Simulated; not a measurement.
# How long does PBE0 take for C8H22N2NiS2?

C8H22N2NiS2 has 35 atoms, and is taken here with a charge of −1 and with spin multiplicity 2. A run at the PBE0-D4/def2-TZVP level (561 basis functions) needed 9.5 s, on one NVIDIA H100 GPU and 2 threads of an AMD EPYC 7R13 (Zen 3). Every run below took under ten seconds.

Neighbour distances include: Ni–S 2.19 Å, Ni–N 2.05 Å, C–S 1.83 Å, C–N 1.48 Å. Single points, run with an electronic-structure code. Settings: def2-TZVP (561 functions); unrestricted; no search from other starts; density fitting. Each one ran with one NVIDIA H100 GPU and 2 threads of an AMD EPYC 7R13 (Zen 3).
- PBE-D4 (started from an earlier run): 7.5 s; energy −2731.45306 hartree
- revPBE-D4 (started from an earlier run): 7.5 s; energy −2732.30728 hartree
- B97M-V (started from an earlier run): 9.0 s; energy −2732.02252 hartree
- r²SCAN-D4 (started from an earlier run): 7.5 s; energy −2732.25162 hartree
- LC-ωPBE (started from an earlier run): 7.5 s; energy −2731.86491 hartree
- PBE0-D4: 9.5 s; energy −2731.55020 hartree

No ratio to PBE-D4 is drawn for the higher levels, because of different settings or a start from an earlier run. The highest filled level lies above zero in at least one run, where the extra charge is then held only by the finite basis.

The PBE0-D4 run was launched with `dft run in.yaml --threads 2 --pin off --events-out ev --progress --plain --max-ram 32768MiB --backend cuda --devices 0, --max-vram 18GiB`.

Each time is the wall time of a single run on a host shared with other jobs, which makes it rough. Other jobs may have used the GPU too. The times of the program are those of a development build of December 2026. The results hold for the settings shown, and need not be converged.
